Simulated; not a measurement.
La2SeO2: results and run times by method

The system is a crystal of composition La2SeO2. A run at the HSE06 level (5 atoms, 6×6×2 k mesh) finished in 88 s, on one NVIDIA H100 GPU and 2 threads of an AMD EPYC 7R13 (Zen 3).

Cell: 5 atoms, space group P-3m1, edges of 4.093, 4.093 and 7.172 Å, angles of 90°, 90° and 120°, 20.81 Å³ per atom. Single points, computed with an electronic-structure code. Settings: no spin polarisation.

Method  Basis        k mesh  Gap (eV)  Pressure (GPa)  Largest force (eV/Å)  Wall time  Hardware                                            Notes
PBE     PAW, 420 eV  6×6×4   2.42      –               –                     1.8 min    2 threads, AMD EPYC 7R13 (Zen 3)                    also optical spectra
r²SCAN  PAW, 500 eV  6×6×4   2.76      –               –                     12 s       2 threads, AMD EPYC 7R13 (Zen 3)                    also bands on a path and Wannier functions
HSE06   PAW, 420 eV  6×6×2   3.38      −0.9            0.120                 88 s       1 × NVIDIA H100 + 2 threads, AMD EPYC 7R13 (Zen 3)  also forces, stress and bands on a path

No ratio to PBE is drawn for r²SCAN or HSE06, since the runs differ in hardware or settings. A busy host probably lengthened the run of HSE06.

The r²SCAN run was launched with:
    dft run input.yaml --threads 2 --pin off --max-ram 29491MiB --backend cpu --events-out ev --progress --plain --runs-dir out

Each time is the wall time of a single run on a shared host, where other jobs can slow it. Other jobs may have used the GPU too. The program was a development build of December 2026, and later builds may differ in speed. Gaps are read on the k mesh, which can miss the band edges. Results belong to these settings; their convergence is not shown here.
